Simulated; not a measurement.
# The cost of calculations on B17O27

The system is a supercell of composition B17O27 with a charge of −3 per cell. A run at the HSE06 level (44 atoms, 1×1×1 shifted k mesh) took 22 s, on 8 threads of an Arm Neoverse V2. Every run below took under a minute.

Cell: 44 atoms, edges of 7.531, 7.531 and 8.366 Å, angles of 90°, 90° and 120°, 9.34 Å³ per atom. Single points with forces, run with an electronic-structure code. Settings: a 1×1×1 shifted k mesh; no spin polarisation.
- LDA (plane waves to 420 eV with PAW (an earlier set)): 5.3 s on one NVIDIA H100 GPU and 2 threads of an AMD EPYC 7R13 (Zen 3); gap 5.36 eV, largest force 0.389 eV/Å
- r²SCAN (plane waves to 500 eV with PAW (an earlier set)): 4.5 s on one NVIDIA H100 GPU and 2 threads of an AMD EPYC 7R13 (Zen 3); gap 6.37 eV, largest force 0.296 eV/Å
- HSE06 (plane waves to 420 eV with PAW (an earlier set)): 22 s on 8 threads of an Arm Neoverse V2; gap 7.52 eV, largest force 0.468 eV/Å
- HSE06 (plane waves to 420 eV with PAW (an earlier set)): 6.7 s on one NVIDIA H100 GPU and 2 threads of an AMD EPYC 7R13 (Zen 3); gap 7.52 eV, largest force 0.468 eV/Å

No ratio to LDA is drawn for r²SCAN, HSE06 (CPU) or HSE06 (GPU), because of different hardware or settings or a GPU on a shared host. The gap is 2.16 eV wider with HSE06 (CPU) than with LDA.

The HSE06 (CPU) run was launched with `dft run input.yaml --threads 8 --pin off --max-ram 19783MiB --backend cpu --events-out ev --progress --plain --runs-dir out`.

Each time is the wall time of a single run on a host shared with other jobs, which makes it rough. Other jobs may have used the GPU too. The program was a development build of December 2026, and later builds may differ in speed. Gaps lie between the cell's highest filled and lowest empty level on the k mesh. The 1×1×1 mesh is coarse, and a denser one would cost more. The results hold for the settings shown, and need not be converged.
